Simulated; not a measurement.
The cost of calculations on CBS2

CBS2 (SMILES B#CS[S-]) has 4 atoms, and is taken here with a charge of −1 and with spin multiplicity 1. A run at the CCSD(T)/def2-TZVPPD level (176 basis functions) needed 28 s, on 2 threads of an Arm Neoverse V2. Every run below took under a minute.

Neighbour distances: S–S 1.98 Å, C–S 1.57 Å, B–C 1.45 Å. Single points, run with an electronic-structure code. Settings: def2-TZVPPD (176 functions). Hardware for each run: 2 threads of an Arm Neoverse V2.

Method     Energy (hartree)  Correlation energy (hartree)  HOMO–LUMO gap (eV)  Wall time  Notes
PBE-D4     −858.88856        –                             –                   2.5 s
r²SCAN-D4  −859.20989        –                             –                   3.9 s
B3LYP-D4   −859.34739        –                             –                   2.4 s
PBE0-D4    −858.93999        –                             2.30                2.3 s
ωB97M-V    −859.23382        –                             –                   7.0 s
CCSD(T)    −858.19845        −0.66171                      –                   28 s       12 frozen orbitals

On like hardware and at like settings, r²SCAN-D4 took about 1.6 times as long as PBE-D4, ωB97M-V about 2.9 times and CCSD(T) about 11 times.

The CCSD(T) run was launched with:
    dft run in.yaml --threads 2 --pin off --events-out ev --progress --plain --max-ram 4352MiB

Each time is the wall time of a single run on a host shared with other jobs, which makes it rough. The times of the program are those of a development build of December 2026. Unless noted, its times include a search for a lower state from other starts. The results hold for the settings shown, and need not be converged.
